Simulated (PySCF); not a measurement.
# C4H4La at 4 levels of theory: results, times and hardware

C4H4La has 9 atoms, and is taken here with a charge of +1 and with spin multiplicity 1. A run at the CAM-B3LYP level (108 basis functions) finished in 7.5 s in PySCF, on 2 threads of an Arm Neoverse V1, building on an earlier run. Every run below took under ten seconds.

Neighbour distances: La–C 2.53 Å, C–C 1.45 Å, C–H 1.09 Å. Single points with forces, computed with PySCF 2.14.0. Settings: La def2-SVP with ECP46, C def2-SVP, H def2-SVP (108 functions); density fitting; started from an earlier run. Each run used 2 threads of an Arm Neoverse V1.
- BP86: 6.6 s; energy −186.06858 hartree, HOMO–LUMO gap 1.81 eV
- HF: 2.8 s; energy −184.54027 hartree, HOMO–LUMO gap 7.30 eV
- CAM-B3LYP: 7.5 s; energy −185.85774 hartree, HOMO–LUMO gap 5.30 eV
- ωB97X: 7.3 s; energy −185.95033 hartree, HOMO–LUMO gap 7.44 eV

No ratio to BP86 is drawn for CAM-B3LYP or ωB97X, because of a start from an earlier run.

The CAM-B3LYP run was launched with `OMP_NUM_THREADS=2 python run.py`.

Times are wall-clock times, each measured once on a host shared with other jobs, which makes it rough. The results hold for the settings shown, and need not be converged.
